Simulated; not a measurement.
# TaHOF4: results and run times by method

TaHOF4 (SMILES [OH][Ta]([F])([F])([F])[F]) has 7 atoms, and is taken here as neutral and with spin multiplicity 3, which need not be its ground state. A run at the PBE0/def2-TZVPD level (252 basis functions) needed 89 s, on 2 threads of an Arm Neoverse V1.

Neighbour distances: Ta–F 1.87 to 1.88 Å, Ta–O 1.84 Å, O–H 0.96 Å. Single point, run with an electronic-structure code. Settings: def2-TZVPD (252 functions); unrestricted; core potential. PBE0 took 89 s on 2 threads of an Arm Neoverse V1. Result: energy −532.04178 hartree.

Another geometry was used too. Neighbour distances: Ta–F 1.84 to 2.65 Å, Ta–O 1.80 Å, O–H 0.96 Å. Single point, computed with an electronic-structure code. Settings: def2-SVP (107 functions); unrestricted; no search from other starts; core potential. r²SCAN-D4 took 27 s on 2 threads of an Arm Neoverse V1. Result: energy −531.77069 hartree.

The PBE0/def2-TZVPD run was launched with `dft run input.yaml --threads 2 --pin off --max-ram 5220MiB --events-out events.jsonl --progress --plain --runs-dir runs`.

Each time is the wall time of a single run on a shared host, where other jobs can slow it. The times of the program are those of a development build of December 2026. Unless noted, its times include a search for a lower state from other starts. Results belong to these settings; their convergence is not shown here.
